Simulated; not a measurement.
# What LDA and CCSD(T) cost for SnHOClF

SnHOClF (SMILES [O][SnH]([F])[Cl]) has 5 atoms, and is taken here as neutral and with spin multiplicity 2. A run at the CCSD(T)/def2-TZVPP level (168 basis functions) took 3.8 min, on 4 threads of an Arm Neoverse V2. Every run below took under five minutes.

Neighbour distances: Sn–Cl 2.29 Å, Sn–F 1.90 Å, Sn–O 1.97 Å, Sn–H 1.69 Å. Single points, run with an electronic-structure code. Settings: unrestricted; core potential. Each run used 4 threads of an Arm Neoverse V2.

| Method | Basis | Energy (hartree) | Correlation energy (hartree) | Dipole (D) | Wall time | Notes |
| --- | --- | --- | --- | --- | --- | --- |
| LDA | def2-TZVPP (168 functions) | −847.25025 | – | – | 4.3 s |  |
| revPBE-D4 | def2-TZVPP (168 functions) | −850.17369 | – | – | 9.5 s |  |
| B97M-V | def2-TZVPP (168 functions) | −850.08980 | – | – | 23 s |  |
| r²SCAN-D4 | def2-TZVPP (168 functions) | −850.24031 | – | 2.65 | 22 s | also forces |
| CAM-B3LYP-D4 | def2-TZVPP (168 functions) | −850.21925 | – | – | 12 s |  |
| HSE06-D4 | def2-TZVPP (168 functions) | −849.92697 | – | – | 9.5 s |  |
| PBE0-D4 | def2-TZVPP (168 functions) | −849.94369 | – | – | 9.5 s |  |
| B2PLYP | def2-TZVPP (168 functions) | −849.82337 | – | – | 17 s | 11 frozen orbitals |
| MP2 | def2-QZVPP (296 functions) | −849.09991 | −1.21303 | – | 41 s | 11 frozen orbitals |
| RPA@PBE | def2-TZVPP (168 functions) | −849.23176 | −1.44340 | – | 11 s | 11 frozen orbitals |
| CCSD(T) | def2-TZVPP (168 functions) | −848.85423 | −0.99213 | – | 3.8 min | 11 frozen orbitals |

No ratio to LDA/def2-TZVPP is drawn for the higher levels, because of different settings or searches for a lower state.

The CCSD(T)/def2-TZVPP run was launched with `dft run in.yaml --threads 4 --pin off --events-out ev --progress --plain --max-ram 10444MiB`.

Times are wall-clock times, each measured once on a host shared with other jobs, which makes it rough. The program was a development build of December 2026, and later builds may differ in speed. Unless noted, its times include a search for a lower state from other starts. Results belong to these settings; their convergence is not shown here.
